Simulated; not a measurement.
# What r²SCAN and CCSD(T) cost for C4H4F2O

C4H4F2O (SMILES FC1(F)CC=CO1) has 11 atoms, and is taken here as neutral and with spin multiplicity 1. A run at the CCSD(T)/def2-SVP level (118 basis functions) took 29 s, on 2 threads of an Arm Neoverse V1. Every run below took under a minute.

Neighbour distances: C–F 1.34 Å, C–O 1.37 to 1.39 Å, C–C 1.33 to 1.53 Å, C–H 1.09 to 1.10 Å. Single points, computed with an electronic-structure code. Each run used 2 threads of an Arm Neoverse V1.
- MP2 (def2-TZVPP, 273 functions; 7 frozen orbitals): 9.9 s; energy −429.06403 hartree, correlation energy −1.35877 hartree
- CCSD(T) (def2-SVP, 118 functions; 7 frozen orbitals): 29 s; energy −428.32892 hartree, correlation energy −1.13705 hartree

No ratio is drawn from the two times, since the runs differ in settings.

Another geometry was used too. Neighbour distances: C–F 1.36 Å, C–O 1.37 to 1.38 Å, C–C 1.32 to 1.54 Å, C–H 1.07 to 1.09 Å. Single point, run with an electronic-structure code. Settings: def2-SVP (118 functions); no search from other starts. r²SCAN-D4 took 2.5 s on 2 threads of an Arm Neoverse V1. Result: energy −429.19022 hartree.

The CCSD(T)/def2-SVP run was launched with `dft run input.yaml --threads 2 --pin off --max-ram 4350MiB --events-out events.jsonl --progress --plain --runs-dir runs`.

Each time is the wall time of a single run on a host shared with other jobs, which makes it rough. The times of the program are those of a development build of December 2026. Unless noted, its times include a search for a lower state from other starts. The results hold for the settings shown, and need not be converged.
